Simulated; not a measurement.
# The cost of calculations on MnSi15C16

The system is a supercell of composition MnSi15C16 with a charge of −1 per cell. A run at the r²SCAN level (32 atoms, 4×4×2 k mesh) needed 2.1 min, on 4 threads of an Arm Neoverse V2. Every run below took under five minutes.

Starting cell: 32 atoms, edges of 7.586 Å, angles of 109.5°, 10.50 Å³ per atom. Relaxation of the atoms, computed with an electronic-structure code. Further output: populations and fields on a grid. Settings: plane waves to 420 eV with PAW; a 2×2×2 k mesh; spin-polarised. PBE took 40 s on 4 threads of an Arm Neoverse N1. Result: no gap, net moment 3.75 μB.

Another structure of this composition: 32 atoms, edges of 6.152, 6.152 and 10.096 Å, angles of 90°, 90° and 120°, 10.34 Å³ per atom. Single point with forces, stress, populations, fields on a grid and field gradients, computed with an electronic-structure code. Settings: plane waves to 500 eV with PAW; a 4×4×2 k mesh; spin-polarised. r²SCAN took 2.1 min on 4 threads of an Arm Neoverse V2. Result: no gap, largest force 0.313 eV/Å, net moment 4.00 μB.

The r²SCAN run was launched with `dft run input.yaml --threads 4 --pin off --max-ram 8192MiB --backend cpu --events-out ev --progress --plain --runs-dir out`.

Times are wall-clock times, each measured once on a host shared with other jobs, which makes it rough. The program was a development build of December 2026, and later builds may differ in speed. With spin, its times can include a search for a lower state. The 2×2×2 mesh is coarse, and a denser one would cost more. The results hold for the settings shown, and need not be converged.
